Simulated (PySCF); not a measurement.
# What PW91 and PBE0 cost for C5H6NO2P

C5H6NO2P (SMILES COC(=O)c1[nH]ccp1) has 15 atoms, and is taken here as neutral and with spin multiplicity 1. An NMR calculation at the PBE0/pcSseg-1 level (190 basis functions) took 28 s in PySCF, on 1 thread of an Arm Neoverse V1. Every run below took under a minute.

Neighbour distances include: C–P 1.73 to 1.76 Å, C–O 1.21 to 1.42 Å, C–N 1.34 to 1.36 Å, C–C 1.37 to 1.45 Å. NMR calculations, run with PySCF 2.14.0 (with in-house routines). Settings: pcSseg-1 (190 functions); density fitting. Hardware for each run: 1 thread of an Arm Neoverse V1.
- PW91 (continuum solvent, acetonitrile): 21 s; mean C shielding 50.7 ppm, mean H shielding 25.24 ppm, HOMO–LUMO gap 3.52 eV
- PBE0 (also field gradients): 28 s; mean C shielding 55.1 ppm, mean H shielding 25.53 ppm, HOMO–LUMO gap 5.32 eV

No cost ratio is given, since the runs differ in settings.

Each time is the wall time of a single run on a host shared with other jobs, which makes it rough. The results hold for the settings shown, and need not be converged.
